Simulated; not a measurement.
# How long does CCSDT(Q) take for CoSiH2?

CoSiH2 has 4 atoms, and is taken here as neutral and with spin multiplicity 4, which need not be its ground state. A run at the CCSDT(Q)/def2-SVP level (59 basis functions) finished in 11 min, on 1 thread of an Arm Neoverse V1.

Neighbour distances: Co–Si 2.26 Å, Si–H 1.50 Å. Single points, computed with an electronic-structure code. Settings: def2-SVP (59 functions); unrestricted. Each one ran with 1 thread of an Arm Neoverse V1.

| Method | Energy (hartree) | Correlation energy (hartree) | Dipole (D) | Wall time | Notes |
| --- | --- | --- | --- | --- | --- |
| PBE | −1672.70433 | – | – | 27 s |  |
| B97M-V | −1672.72501 | – | – | 3.5 min |  |
| r²SCAN | −1673.05584 | – | 4.04 | 83 s | also forces |
| HF | −1671.15065 | – | – | 19 s |  |
| B3LYP | −1673.15752 | – | – | 24 s |  |
| PBE0 | −1672.73823 | – | 3.42 | 32 s | also forces |
| ωB97X-V | −1672.88048 | – | – | 1.7 min |  |
| B2PLYP | −1672.63859 | – | – | 52 s | 14 frozen orbitals |
| RPA@PBE | −1671.58147 | −0.55164 | – | 40 s | 14 frozen orbitals |
| CCSDT(Q) | −1671.43641 | −0.33828 | – | 11 min | 14 frozen orbitals |

No ratio to PBE is drawn for the higher levels, because of different settings or searches for a lower state. Some correlated runs don't start from the lowest Hartree–Fock determinant. ⟨S²⟩ of the unrestricted determinant reaches 4.66, against 3.75 for a pure spin state. The T1 diagnostic reaches 0.091, so coupled cluster is less dependable here than usual.

Another geometry was used too. Neighbour distances: Co–Si 2.27 Å, Si–H 1.46 to 1.53 Å. The geometry need not be a minimum. Single points, computed with an electronic-structure code. Settings: def2-SVP (59 functions). Hardware for each run: 1 thread of an Arm Neoverse V1.

| Method | Energy (hartree) | Correlation energy (hartree) | Wall time | Notes |
| --- | --- | --- | --- | --- |
| PBE | −1672.70276 | – | 51 s | unrestricted |
| MP2 | −1671.36535 | −0.25926 | 37 s | 14 frozen orbitals; restricted open-shell |
| CCSD(T) | −1671.42794 | −0.33025 | 3.0 min | 14 frozen orbitals; unrestricted |

No ratio to PBE is drawn for MP2 or CCSD(T), because of different settings or searches for a lower state. Some correlated runs don't start from the lowest Hartree–Fock determinant. The T1 diagnostic reaches 0.079, so coupled cluster is less dependable here than usual.

The CCSDT(Q) run was launched with `dft run in.yaml --threads 1 --pin off --events-out ev --progress --plain --max-ram 2393MiB`.

Each time is the wall time of a single run on a host shared with other jobs, which makes it rough. The times of the program are those of a development build of December 2026. Unless noted, its times include a search for a lower state from other starts. The results hold for the settings shown, and need not be converged.
